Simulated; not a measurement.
# The cost of calculations on CH3SiZn

CH3SiZn has 6 atoms, and is taken here with a charge of −1 and with spin multiplicity 1. A run at the r²SCAN-D4/def2-SVPD level (102 basis functions) needed 6.3 s, on 1 thread of an AMD EPYC (Zen 3). Every run below took under ten seconds.

Neighbour distances include: Zn–Si 2.43 Å, Zn–C 2.13 Å, Si–C 1.72 Å, Zn–H 1.63 Å. Single points, computed with an electronic-structure code. Hardware for each run: 1 thread of an AMD EPYC (Zen 3).

| Method | Basis | Energy (hartree) | HOMO–LUMO gap (eV) | Wall time | Notes |
| --- | --- | --- | --- | --- | --- |
| r²SCAN-D4 | def2-SVPD (102 functions) | −2108.27730 | 1.50 | 6.3 s | no search from other starts |
| HF | STO-3G (35 functions) | −2081.75537 | – | 3.3 s |  |

No ratio is drawn from the two times, since the runs differ in settings.

The r²SCAN-D4/def2-SVPD run was launched with `dft run input.yaml --threads 1 --pin off --max-ram 2610MiB --events-out events.jsonl --progress --plain --runs-dir runs`.

Each time is the wall time of a single run on a shared host, where other jobs can slow it. The program was a development build of December 2026, and later builds may differ in speed. Unless noted, its times include a search for a lower state from other starts. Results belong to these settings; their convergence is not shown here.
